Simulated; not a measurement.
# C6H11 at 3 levels of theory: results, times and hardware

C6H11 has 17 atoms, and is taken here with a charge of +1 and with spin multiplicity 3, which need not be its ground state. A run at the PBE0-D4/def2-TZVP level (252 basis functions) took 18 s, on 4 threads of an Arm Neoverse V2. Every run below took under a minute.

Neighbour distances: C–C 1.49 to 1.54 Å, C–H 1.10 to 1.12 Å. Single points, run with an electronic-structure code. Settings: def2-TZVP (252 functions); unrestricted; no search from other starts. Each run used 4 threads of an Arm Neoverse V2.
- PBE-D4 (started from an earlier run): 6.0 s; energy −234.60567 hartree
- LC-ωPBE (started from an earlier run): 15 s; energy −234.74914 hartree
- PBE0-D4: 18 s; energy −234.63314 hartree

No ratio to PBE-D4 is drawn for LC-ωPBE or PBE0-D4, because of different settings or a start from an earlier run.

The PBE0-D4 run was launched with `dft run in.yaml --threads 4 --pin off --events-out ev --progress --plain --max-ram 4787MiB`.

Times are wall-clock times, each measured once on a shared host, where other jobs can slow it. The program was a development build of December 2026, and later builds may differ in speed. Results belong to these settings; their convergence is not shown here.
